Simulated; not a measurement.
How long does CCSD(T) take for BSi4?

BSi4 has 5 atoms, and is taken here with a charge of −1 and with spin multiplicity 1. A run at the CCSD(T)/def2-TZVPPD level (229 basis functions) took 67 s, on 4 threads of an Arm Neoverse N1, building on an earlier run. Every run below took under five minutes.

Neighbour distances: Si–Si 2.27 to 2.43 Å, B–Si 1.86 to 1.98 Å. Single points, run with an electronic-structure code. Settings: no search from other starts; started from an earlier run. Each one ran with 4 threads of an Arm Neoverse N1.

Method     Basis                        Energy (hartree)  Correlation energy (hartree)  HOMO–LUMO gap (eV)  Wall time  Notes
BLYP-D4    def2-TZVPD (209 functions)   −1182.84013       –                             1.33                4.2 s
PBE-D4     def2-TZVPD (209 functions)   −1182.23447       –                             1.37                4.1 s      also forces
r²SCAN-D4  def2-TZVPD (209 functions)   −1182.71502       –                             1.56                7.5 s
BHLYP-D4   def2-TZVPD (209 functions)   −1182.79880       –                             3.96                6.5 s
PBE0-D4    def2-TZVPD (209 functions)   −1182.32332       –                             2.70                7.0 s
B2PLYP     def2-TZVPD (209 functions)   −1182.31948       –                             –                   9.0 s      21 frozen orbitals
MP2        def2-TZVPD (209 functions)   −1180.90302       −0.56385                      –                   4.8 s      21 frozen orbitals
CCSD(T)    def2-TZVPPD (229 functions)  −1180.97178       −0.63245                      –                   67 s       21 frozen orbitals

No ratio to PBE-D4/def2-TZVPD is drawn for the higher levels, since the runs differ in settings.

The CCSD(T)/def2-TZVPPD run was launched with:
    dft run in.yaml --threads 4 --pin off --events-out ev --progress --plain --max-ram 4787MiB

Times are wall-clock times, each measured once on a host shared with other jobs, which makes it rough. The times of the program are those of a development build of December 2026. Results belong to these settings; their convergence is not shown here.
